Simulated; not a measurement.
# Zn2S2: results and run times by method

Zn2S2 has 4 atoms, and is taken here with a charge of +1 and with spin multiplicity 4, which need not be its ground state. A run at the CCSD(T)/def2-TZVP level (170 basis functions) took 2.4 min, on 4 threads of an Arm Neoverse V1, building on an earlier run. Every run below took under five minutes.

Neighbour distances: Zn–S 2.44 Å, S–S 2.01 Å. Single points, computed with an electronic-structure code. Settings: unrestricted; no search from other starts. Hardware for each run: 4 threads of an Arm Neoverse V1.

| Method | Basis | Energy (hartree) | Correlation energy (hartree) | Wall time | Notes |
| --- | --- | --- | --- | --- | --- |
| PBE-D4 | def2-TZVP (170 functions) | −4354.07139 | – | 3.1 s | started from an earlier run |
| r²SCAN-D4 | def2-TZVP (170 functions) | −4354.84879 | – | 9.0 s | started from an earlier run |
| HF | 6-31G (80 functions) | −4349.71343 | – | 1.1 s |  |
| PBE0-D4 | def2-TZVP (170 functions) | −4354.16378 | – | 6.0 s | started from an earlier run |
| ωB97M-V | def2-TZVP (170 functions) | −4354.68796 | – | 17 s | started from an earlier run |
| ωB97X-V | def2-TZVP (170 functions) | −4354.45221 | – | 14 s | started from an earlier run |
| CCSD(T) | def2-TZVP (170 functions) | −4351.56808 | −1.08639 | 2.4 min | 28 frozen orbitals; started from an earlier run |

No ratio to PBE-D4/def2-TZVP is drawn for the higher levels, because of different settings or a start from an earlier run.

The CCSD(T)/def2-TZVP run was launched with `dft run in.yaml --threads 4 --pin off --events-out ev --progress --plain --max-ram 4787MiB`.

Each time is the wall time of a single run on a shared host, where other jobs can slow it. The times of the program are those of a development build of December 2026. Results belong to these settings; their convergence is not shown here.
